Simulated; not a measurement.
# What PBE0 and B3LYP cost for SiSbNH6

SiSbNH6 has 9 atoms, and is taken here with a charge of +1 and with spin multiplicity 2. A run at the B3LYP-D3(BJ)-ATM/x2c-TZVPPall level (217 basis functions) took 23 s, on 2 threads of an Intel Xeon Platinum 8259CL (Cascade Lake).

Neighbour distances include: Si–Sb 2.59 Å, Sb–N 2.05 Å, Sb–H 1.71 Å, Si–H 1.49 Å. Single points, run with an electronic-structure code. Settings: unrestricted. Each one ran with 2 threads of an Intel Xeon Platinum 8259CL (Cascade Lake).

| Method | Basis | Energy (hartree) | Wall time | Notes |
| --- | --- | --- | --- | --- |
| B3LYP-D3(BJ)-ATM | x2c-TZVPPall (217 functions) | −6829.21859 | 23 s |  |
| PBE0-D4 | def2-SVPD (124 functions) | −587.45651 | 8.5 s | density fitting; core potential |

No cost ratio is given, since the runs differ in settings.

The B3LYP-D3(BJ)-ATM/x2c-TZVPPall run was launched with `dft run in.yaml --threads 2 --pin off --events-out ev --progress --plain --max-ram 4352MiB`.

Each time is the wall time of a single run on a host shared with other jobs, which makes it rough. The times of the program are those of a development build of December 2026. Unless noted, its times include a search for a lower state from other starts. Results belong to these settings; their convergence is not shown here.
